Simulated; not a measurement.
# Si3H7OF: results and run times by method

Si3H7OF (SMILES O[SiH](F)[SiH2][SiH3]) has 12 atoms, and is taken here as neutral and with spin multiplicity 1. A run at the CCSD(T)/def2-TZVPP level (286 basis functions) needed 2.0 min, on 4 threads of an Intel Xeon Platinum 8375C (Ice Lake). Every run below took under five minutes.

Neighbour distances include: Si–Si 2.34 to 2.35 Å, Si–F 1.60 Å, Si–O 1.64 Å, Si–H 1.48 to 1.49 Å. Single points, run with an electronic-structure code. Each one ran with 4 threads of an Intel Xeon Platinum 8375C (Ice Lake).

| Method | Basis | Energy (hartree) | Correlation energy (hartree) | HOMO–LUMO gap (eV) | Dipole (D) | Wall time | Notes |
| --- | --- | --- | --- | --- | --- | --- | --- |
| BLYP-D4 | def2-TZVPP (286 functions) | −1047.95275 | – | 5.45 | – | 2.3 s |  |
| revPBE-D4 | def2-TZVPP (286 functions) | −1047.75249 | – | 5.48 | – | 2.4 s |  |
| B97M-V | def2-TZVPP (286 functions) | −1047.69300 | – | 5.87 | – | 8.5 s |  |
| r²SCAN-D4 | def2-TZVPP (286 functions) | −1047.81707 | – | 5.98 | 1.55 | 4.8 s | also forces |
| HSE06-D4 | def2-TZVPP (286 functions) | −1047.40682 | – | 6.65 | – | 3.9 s |  |
| PBE0-D4 | def2-TZVPP (286 functions) | −1047.43512 | – | 7.42 | – | 3.1 s |  |
| r²SCANh-D4 | def2-TZVPP (286 functions) | −1047.80271 | – | 6.69 | – | 4.5 s |  |
| PBE-QIDH | def2-TZVPP (286 functions) | −1047.15159 | – | – | – | 6.0 s | 17 frozen orbitals |
| MP2 | def2-QZVPP (534 functions) | −1046.37452 | −0.93439 | – | – | 21 s | 17 frozen orbitals |
| RPA@PBE | def2-TZVPP (286 functions) | −1046.79577 | −1.46881 | – | – | 6.0 s | 17 frozen orbitals |
| CCSD(T) | def2-TZVPP (286 functions) | −1046.35368 | −0.94942 | – | – | 2.0 min | 17 frozen orbitals |

At the same numerical settings on the same kind of machine, PBE-QIDH/def2-TZVPP took about 2.6 times as long as BLYP-D4/def2-TZVPP, RPA@PBE/def2-TZVPP about 2.6 times and CCSD(T)/def2-TZVPP about 52 times. No ratio to BLYP-D4/def2-TZVPP is drawn for r²SCAN-D4/def2-TZVPP or MP2/def2-QZVPP, since the runs differ in settings.

Each time is the wall time of a single run on a shared host, where other jobs can slow it. The times of the program are those of a development build of December 2026. Unless noted, its times include a search for a lower state from other starts. The results hold for the settings shown, and need not be converged.
